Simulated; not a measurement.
GaNH2TeS at 2 levels of theory: results, times and hardware

GaNH2TeS (SMILES S[Te+2]1=[Ga-2][NH]1) has 6 atoms, and is taken here as neutral and with spin multiplicity 1. A run at the r²SCAN-D4/def2-SVP level (100 basis functions) took 8.4 s, on 1 thread of an AMD EPYC (Zen 3). Every run below took under a minute.

Neighbour distances include: Ga–Te 3.01 Å, Te–S 2.42 Å, N–Te 2.01 Å, Ga–N 1.92 Å. Single points, run with an electronic-structure code. Each run used 1 thread of an AMD EPYC (Zen 3).

Method     Basis                     Energy (hartree)  Wall time  Notes
r²SCAN-D4  def2-SVP (100 functions)  −2646.66848       8.4 s      no search from other starts; core potential
HF         STO-3G (61 functions)     −8896.05953       16 s

No cost ratio is given, since the runs differ in settings.

The r²SCAN-D4/def2-SVP run was launched with:
    dft run input.yaml --threads 1 --pin off --max-ram 2610MiB --events-out events.jsonl --progress --plain --runs-dir runs

Each time is the wall time of a single run on a shared host, where other jobs can slow it. The times of the program are those of a development build of December 2026. Unless noted, its times include a search for a lower state from other starts. The results hold for the settings shown, and need not be converged.
